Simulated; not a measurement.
# How long does r²SCAN take for CHGeO2?

CHGeO2 has 5 atoms, and is taken here with a charge of +1 and with spin multiplicity 1. A run at the r²SCAN-D4/def2-SVP level (79 basis functions) took 1.6 s, on 1 thread of an Arm Neoverse V2. Every run below took under ten seconds.

Neighbour distances: Ge–O 1.64 Å, C–O 1.11 Å, O–H 0.97 Å. No bond of normal length joins CO and GeHO, which come within 2.60 Å. Single points, computed with an electronic-structure code. Hardware for each run: 1 thread of an Arm Neoverse V2.

| Method | Basis | Energy (hartree) | Wall time | Notes |
| --- | --- | --- | --- | --- |
| r²SCAN-D4 | def2-SVP (79 functions) | −2265.36457 | 1.6 s | no search from other starts |
| HF | STO-3G (34 functions) | −2237.23325 | 0.16 s |  |

No ratio is drawn from the two times, since the runs differ in settings.

The r²SCAN-D4/def2-SVP run was launched with `dft run input.yaml --threads 1 --pin off --max-ram 2610MiB --events-out events.jsonl --progress --plain --runs-dir runs`.

Times are wall-clock times, each measured once on a shared host, where other jobs can slow it. The program was a development build of December 2026, and later builds may differ in speed. Unless noted, its times include a search for a lower state from other starts. Results belong to these settings; their convergence is not shown here.
